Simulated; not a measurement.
How long does r²SCAN take for Mg2GeN2?

The system is a crystal of composition Mg2GeN2. A run at the r²SCAN level (5 atoms, 12×12×12 k mesh) finished in 6.2 min, on 1 thread of an Arm Neoverse V2. Every run below took under ten minutes.

Cell: 5 atoms, space group R3m, edges of 7.995 Å, angles of 23°, 13.65 Å³ per atom. Single points, run with an electronic-structure code. Settings: a 12×12×12 k mesh; no spin polarisation. Each run used 1 thread of an Arm Neoverse V2.

Method  Basis        Gap (eV)  Pressure (GPa)  Largest force (eV/Å)  Wall time  Notes
PBE     PAW, 420 eV  0.92      –               –                     41 s       started from an earlier run; also analysis of states
r²SCAN  PAW, 500 eV  1.35      −3.3            0.284                 6.2 min    also forces, stress, bands on a path, DOS, Bader charges, populations and fields on a grid

No ratio is drawn from the two times, since the runs differ in settings.

The r²SCAN run was launched with:
    dft run input.yaml --threads 1 --pin off --max-ram 2560MiB --backend cpu --events-out ev --progress --plain --runs-dir out

Times are wall-clock times, each measured once on a shared host, where other jobs can slow it. The times of the program are those of a development build of December 2026. Gaps are read on the k mesh, which can miss the band edges. The results hold for the settings shown, and need not be converged.
